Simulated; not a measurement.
# Timings for CHCaClMg: HF and r²SCAN

CHCaClMg (SMILES [CH][Ca]1[Mg][Cl]->1) has 5 atoms, and is taken here as neutral and with spin multiplicity 3, which need not be its ground state. A run at the r²SCAN-D4/def2-SVP level (79 basis functions) needed 9.6 s, on 2 threads of an Intel Xeon at 2.5 GHz (Skylake/Cascade Lake). Every run below took under ten seconds.

Neighbour distances include: Ca–Cl 2.60 Å, Ca–Mg 2.93 Å, Mg–Cl 2.43 Å, Ca–C 2.28 Å. Single points, run with an electronic-structure code. Settings: unrestricted. Each run used 2 threads of an Intel Xeon at 2.5 GHz (Skylake/Cascade Lake).
- r²SCAN-D4 (def2-SVP, 79 functions; no search from other starts): 9.6 s; energy −1376.06416 hartree
- HF (STO-3G, 37 functions): 3.6 s; energy −1359.54336 hartree

No ratio is drawn from the two times, since the runs differ in settings. ⟨S²⟩ of the unrestricted determinant reaches 2.88, against 2.00 for a pure spin state.

The r²SCAN-D4/def2-SVP run was launched with `dft run input.yaml --threads 2 --pin off --max-ram 4350MiB --events-out events.jsonl --progress --plain --runs-dir runs`.

Each time is the wall time of a single run on a shared host, where other jobs can slow it. The program was a development build of December 2026, and later builds may differ in speed. Unless noted, its times include a search for a lower state from other starts. Results belong to these settings; their convergence is not shown here.
